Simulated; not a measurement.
The cost of calculations on Nb3Br2

The system is a periodic cell of composition Nb3Br2. A run at the r²SCAN level (5 atoms, 10×10×4 k mesh) finished in 3.3 min, on 1 thread of an Intel Xeon 6975P-C (Granite Rapids). Every run below took under five minutes.

Cell: 5 atoms, space group P-1, edges of 3.275, 3.448 and 11.696 Å, angles of 92.4°, 97.7° and 89.9°, 26.15 Å³ per atom. Single points with forces, stress, bands on a path, DOS, Bader charges, populations and fields on a grid, run with an electronic-structure code. Settings: a 10×10×4 k mesh; no spin polarisation. Hardware for each run: 1 thread of an Intel Xeon 6975P-C (Granite Rapids).

Method  Basis        Gap (eV)  Pressure (GPa)  Largest force (eV/Å)  Wall time
PBE     PAW, 420 eV  none      0.0             0.005                 2.0 min
r²SCAN  PAW, 500 eV  none      −0.6            0.056                 3.3 min

No ratio is drawn from the two times, since the runs differ in settings.

The r²SCAN run was launched with:
    dft run input.yaml --threads 1 --pin off --max-ram 2560MiB --backend cpu --events-out ev --progress --plain --runs-dir out

Times are wall-clock times, each measured once on a shared host, where other jobs can slow it. The times of the program are those of a development build of December 2026. The results hold for the settings shown, and need not be converged.
